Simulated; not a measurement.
# How long does CCSD(T) take for CH7BOSSi?

CH7BOSSi (SMILES CSB[SiH2]O) has 12 atoms, and is taken here as neutral and with spin multiplicity 1. A run at the CCSD(T)/def2-TZVPP level (275 basis functions) needed 3.1 min, on 4 threads of an Arm Neoverse V2. Every run below took under five minutes.

Neighbour distances include: C–S 1.81 Å, Si–O 1.66 Å, B–S 1.75 Å, B–Si 2.01 Å. Single points, computed with an electronic-structure code. Hardware for each run: 4 threads of an Arm Neoverse V2.

| Method | Basis | Energy (hartree) | Correlation energy (hartree) | HOMO–LUMO gap (eV) | Dipole (D) | Wall time | Notes |
| --- | --- | --- | --- | --- | --- | --- | --- |
| LDA | def2-TZVPP (275 functions) | −826.44855 | – | 3.89 | – | 1.5 s |  |
| BLYP-D4 | def2-TZVPP (275 functions) | −830.16988 | – | 4.10 | – | 2.4 s |  |
| B97M-V | def2-TZVPP (275 functions) | −830.02661 | – | 4.58 | – | 9.0 s |  |
| r²SCAN-D4 | def2-TZVPP (275 functions) | −830.07976 | – | 4.52 | 3.34 | 5.0 s | also forces |
| HSE06-D4 | def2-TZVPP (275 functions) | −829.76706 | – | 5.43 | – | 8.0 s |  |
| LC-ωPBE | def2-TZVPP (275 functions) | −829.91567 | – | 11.10 | – | 2.7 s |  |
| PBE0-D4 | def2-TZVPP (275 functions) | −829.78962 | – | 6.21 | – | 4.6 s |  |
| B2PLYP | def2-TZVPP (275 functions) | −829.84753 | – | – | – | 6.0 s | 13 frozen orbitals |
| MP2 | def2-QZVPP (521 functions) | −829.00136 | −0.88085 | – | – | 25 s | 13 frozen orbitals |
| RPA@PBE | def2-TZVPP (275 functions) | −829.42754 | −1.39788 | – | – | 13 s | 13 frozen orbitals |
| CCSD(T) | def2-TZVPP (275 functions) | −829.00427 | −0.91081 | – | – | 3.1 min | 13 frozen orbitals |

On like hardware and at like settings, LC-ωPBE/def2-TZVPP took about 1.1 times as long as BLYP-D4/def2-TZVPP, B2PLYP/def2-TZVPP about 2.5 times and CCSD(T)/def2-TZVPP about 78 times. No ratio to BLYP-D4/def2-TZVPP is drawn for some of the others, because of different settings or possibly different loads on the hosts.

The CCSD(T)/def2-TZVPP run was launched with `dft run in.yaml --threads 4 --pin off --events-out ev --progress --plain --max-ram 10444MiB`.

Each time is the wall time of a single run on a host shared with other jobs, which makes it rough. The times of the program are those of a development build of December 2026. Unless noted, its times include a search for a lower state from other starts. The results hold for the settings shown, and need not be converged.
